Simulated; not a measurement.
# Timings for NaNbI6: PBEsol and r²SCAN

The system is a crystal of composition NaNbI6. A relaxation of cell and atoms at the r²SCAN+rVV10 level (8 atoms, 6×6×2 k mesh) took 1.9 min, on 4 threads of an Arm Neoverse V1.

Starting cell: 8 atoms, space group P4/mmm, edges of 5.019, 5.019 and 9.878 Å, angles of 90°, 31.10 Å³ per atom. Relaxation of cell and atoms, run with an electronic-structure code. Settings: plane waves to 500 eV with PAW; a 6×6×2 k mesh; no spin polarisation. r²SCAN+rVV10 took 1.9 min on 4 threads of an Arm Neoverse V1. Result: relaxed volume 32.61 Å³/atom, no gap.

Starting cell: 8 atoms, space group P4/mmm, edges of 5.362, 5.362 and 11.939 Å, angles of 90°, 42.91 Å³ per atom. Relaxation of cell and atoms, computed with an electronic-structure code. Settings: plane waves to 420 eV with PAW; a 4×4×2 k mesh; no spin polarisation. PBEsol took 41 s on 4 threads of an Arm Neoverse V1. Result: relaxed volume 31.10 Å³/atom, no gap.

The r²SCAN+rVV10 run was launched with `dft run input.yaml --threads 4 --pin off --max-ram 4608MiB --backend cpu --events-out ev --progress --plain --runs-dir out`.

Each time is the wall time of a single run on a host shared with other jobs, which makes it rough. The times of the program are those of a development build of December 2026. The results hold for the settings shown, and need not be converged.
